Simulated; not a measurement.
# The cost of calculations on AlSi11N16

The system is a supercell of composition AlSi11N16 with a charge of −1 per cell. A run at the HSE06 level (28 atoms, 1×1×1 shifted k mesh) finished in 6.7 s, on 8 threads of an AMD EPYC 7R43 (Zen 3), building on an earlier run.

Cell: 28 atoms, edges of 7.663, 7.663 and 5.852 Å, angles of 90°, 90° and 120°, 10.63 Å³ per atom. Single points with forces, computed with an electronic-structure code. Settings: a 1×1×1 shifted k mesh; no spin polarisation. Each run used 8 threads of an AMD EPYC 7R43 (Zen 3).
- PBE (plane waves to 550 eV with PAW (an earlier set)): 1.8 s; gap 5.29 eV, largest force 0.016 eV/Å
- r²SCAN (plane waves to 500 eV with PAW (an earlier set)): 2.3 s; gap 5.93 eV, largest force 0.138 eV/Å
- HSE06 (plane waves to 420 eV with PAW (an earlier set); started from an earlier run; also populations and analysis of states): 6.7 s; gap 6.81 eV, largest force 0.138 eV/Å

No ratio to PBE is drawn for r²SCAN or HSE06, since the runs differ in settings.

The HSE06 run was launched with `dft run input.yaml --threads 8 --pin off --max-ram 18841MiB --backend cpu --events-out ev --progress --plain --runs-dir out`.

Times are wall-clock times, each measured once on a shared host, where other jobs can slow it. The program was a development build of December 2026, and later builds may differ in speed. Gaps lie between the cell's highest filled and lowest empty level on the k mesh. The 1×1×1 mesh is coarse, and a denser one would cost more. The results hold for the settings shown, and need not be converged.
